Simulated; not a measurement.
Ni: results and run times by method

The system is a crystal of composition Ni. A relaxation of the atoms and part of the cell at the r²SCAN level (3 atoms, 9×9×16 k mesh) needed 3.6 min, on 8 threads of an Intel Xeon at 2.5 GHz (Skylake/Cascade Lake). Every run below took under five minutes.

Starting cell: 2 atoms, space group Fm-3m, edges of 4.307 Å, angles of 33.6°, 10.90 Å³ per atom. Relaxation of cell and atoms, run with an electronic-structure code. Further output: populations. Settings: plane waves to 420 eV with PAW; an 18×18×18 k mesh; spin-polarised. PBE took 46 s on 2 threads of an AMD EPYC 9R14 (Zen 4). Result: relaxed volume 10.89 Å³/atom, no gap, net moment 1.26 μB.

Starting cell: 3 atoms, space group R-3m, edges of 4.007, 4.007 and 2.541 Å, angles of 74.8°, 121.7° and 120°, 10.02 Å³ per atom. Relaxation of the atoms and part of the cell, computed with an electronic-structure code. Further output: populations. Settings: plane waves to 500 eV with PAW; a 9×9×16 k mesh; spin-polarised. r²SCAN took 3.6 min on 8 threads of an Intel Xeon at 2.5 GHz (Skylake/Cascade Lake). Result: relaxed volume 9.65 Å³/atom, no gap, net moment 2.06 μB.

The r²SCAN run was launched with:
    dft run input.yaml --threads 8 --pin off --max-ram 20480MiB --backend cpu --events-out ev --progress --plain --runs-dir out

Each time is the wall time of a single run on a shared host, where other jobs can slow it. The times of the program are those of a development build of December 2026. With spin, its times can include a search for a lower state. Some runs may not have reached the lowest state. Results belong to these settings; their convergence is not shown here.
